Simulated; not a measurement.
# Ga2Se4: results and run times by method

Ga2Se4 has 6 atoms, and is taken here with a charge of −1 and with spin multiplicity 2. A run at the RPA@PBE/def2-SVPD level (240 basis functions) took 21 s, on 4 threads of an Intel Xeon 6975P-C (Granite Rapids), building on an earlier run.

Neighbour distances: Se–Se 2.31 Å, Ga–Se 2.32 to 2.62 Å, Ga–Ga 3.04 Å. Single points, computed with an electronic-structure code. Settings: unrestricted; no search from other starts. Hardware for each run: 4 threads of an Intel Xeon 6975P-C (Granite Rapids).

| Method | Basis | Energy (hartree) | Correlation energy (hartree) | Wall time | Notes |
| --- | --- | --- | --- | --- | --- |
| PBE-D4 | def2-SVP (192 functions) | −13452.55073 | – | 3.4 s | started from an earlier run; also forces |
| revPBE-D4 | def2-SVP (192 functions) | −13453.50089 | – | 3.2 s | started from an earlier run |
| r²SCAN-D4 | def2-SVP (192 functions) | −13454.52438 | – | 8.0 s | started from an earlier run |
| HF | STO-3G (108 functions) | −13296.37412 | – | 17 s |  |
| PBE0-D4 | def2-SVP (192 functions) | −13452.92177 | – | 4.8 s | started from an earlier run |
| r²SCAN0-D4 | def2-SVP (192 functions) | −13454.42892 | – | 15 s | started from an earlier run |
| PBE-QIDH | def2-SVP (192 functions) | −13450.88697 | – | 15 s | 54 frozen orbitals; started from an earlier run |
| MP2 | def2-SVPD (240 functions) | −13445.82671 | −1.35100 | 21 s | 54 frozen orbitals; started from an earlier run |
| RPA@PBE | def2-SVPD (240 functions) | −13446.28895 | −1.94510 | 21 s | 54 frozen orbitals; started from an earlier run |

No ratio to PBE-D4/def2-SVP is drawn for the higher levels, since the runs differ in settings. The highest filled level lies above zero in at least one run, where the extra charge is then held only by the finite basis. ⟨S²⟩ of the unrestricted determinant reaches 2.74, against 0.75 for a pure spin state.

The RPA@PBE/def2-SVPD run was launched with `dft run in.yaml --threads 4 --pin off --events-out ev --progress --plain --max-ram 4787MiB`.

Each time is the wall time of a single run on a host shared with other jobs, which makes it rough. The times of the program are those of a development build of December 2026. The results hold for the settings shown, and need not be converged.
